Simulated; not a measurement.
# What PBE and MP2 cost for C9H18

C9H18 (SMILES CC1CC(C)CC(C)C1) has 27 atoms, and is taken here as neutral and with spin multiplicity 1. A run at the MP2/cc-pVTZ level (513 basis functions) finished in 28 s, on 4 threads of an Arm Neoverse V2. Every run below took under a minute.

Neighbour distances: C–C 1.53 to 1.54 Å, C–H 1.09 to 1.10 Å. Single points, run with an electronic-structure code. Hardware for each run: 4 threads of an Arm Neoverse V2.

| Method | Basis | Energy (hartree) | Dipole (D) | Wall time | Notes |
| --- | --- | --- | --- | --- | --- |
| PBE-D4 | def2-TZVPP | −353.46152 | 0.18 | 10 s | also forces |
| r²SCAN-D4 | def2-TZVPP | −353.73093 | 0.17 | 17 s | also forces |
| B3LYP-D4 | def2-TZVPP | −353.99952 | 0.17 | 16 s | also forces |
| PBE0-D4 | def2-TZVPP | −353.53160 | 0.16 | 17 s | also forces |
| ωB97M-V | def2-TZVPP | −353.74927 | 0.16 | 42 s | also forces |
| B2PLYP | def2-TZVPP | −353.60061 | – | 32 s |  |
| MP2 | cc-pVTZ (513 functions) | −353.00402 | – | 28 s |  |

On like hardware and at like settings, r²SCAN-D4/def2-TZVPP took about 1.6 times as long as PBE-D4/def2-TZVPP, and ωB97M-V/def2-TZVPP about 4.2 times. No ratio to PBE-D4/def2-TZVPP is drawn for B2PLYP/def2-TZVPP or MP2/cc-pVTZ, since the runs differ in settings.

The MP2/cc-pVTZ run was launched with `dft run input.yaml --threads 4 --pin off --max-ram 11264MiB --backend cpu --events-out ev --progress --plain --runs-dir out`.

Each time is the wall time of a single run on a host shared with other jobs, which makes it rough. The program was a development build of December 2026, and later builds may differ in speed. Unless noted, its times include a search for a lower state from other starts. The results hold for the settings shown, and need not be converged.
